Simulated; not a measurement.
The cost of calculations on CH5ClFNSi2

CH5ClFNSi2 has 11 atoms, and is taken here as neutral and with spin multiplicity 1. A run at the CCSD(T)/def2-TZVPP level (289 basis functions) needed 83 s, on 4 threads of an Intel Xeon 6975P-C (Granite Rapids). Every run below took under five minutes.

Neighbour distances include: Si–Cl 2.11 Å, Si–N 1.72 to 1.74 Å, Si–C 1.89 Å, C–F 1.39 Å. Single points, run with an electronic-structure code. Each one ran with 4 threads of an Intel Xeon 6975P-C (Granite Rapids).

Method     Basis                       Energy (hartree)  Correlation energy (hartree)  HOMO–LUMO gap (eV)  Dipole (D)  Wall time  Notes
PBE-D4     def2-TZVPP (289 functions)  −1234.39261       –                             3.55                3.02        1.9 s      also forces
r²SCAN-D4  def2-TZVPP (289 functions)  −1234.90605       –                             3.84                3.15        3.4 s      also forces
PBE0-D4    def2-TZVPP (289 functions)  −1234.48978       –                             5.44                –           2.7 s
ωB97M-V    def2-TZVPP (289 functions)  −1234.96376       –                             9.53                3.02        7.5 s      also forces
ωB97X-V    def2-TZVPP (289 functions)  −1234.86091       –                             9.78                –           6.0 s
B2PLYP     def2-TZVPP (289 functions)  −1234.58397       –                             –                   –           4.7 s      18 frozen orbitals
MP2        def2-QZVPP (531 functions)  −1233.38893       −1.12232                      –                   –           20 s       18 frozen orbitals
CCSD(T)    def2-TZVPP (289 functions)  −1233.36131       −1.13427                      –                   –           83 s       18 frozen orbitals

On like hardware and at like settings, r²SCAN-D4/def2-TZVPP took about 1.7 times as long as PBE-D4/def2-TZVPP, and ωB97M-V/def2-TZVPP about 3.9 times. No ratio to PBE-D4/def2-TZVPP is drawn for the other higher levels, since the runs differ in settings.

The CCSD(T)/def2-TZVPP run was launched with:
    dft run in.yaml --threads 4 --pin off --events-out ev --progress --plain --max-ram 10444MiB

Each time is the wall time of a single run on a shared host, where other jobs can slow it. The program was a development build of December 2026, and later builds may differ in speed. Unless noted, its times include a search for a lower state from other starts. The results hold for the settings shown, and need not be converged.
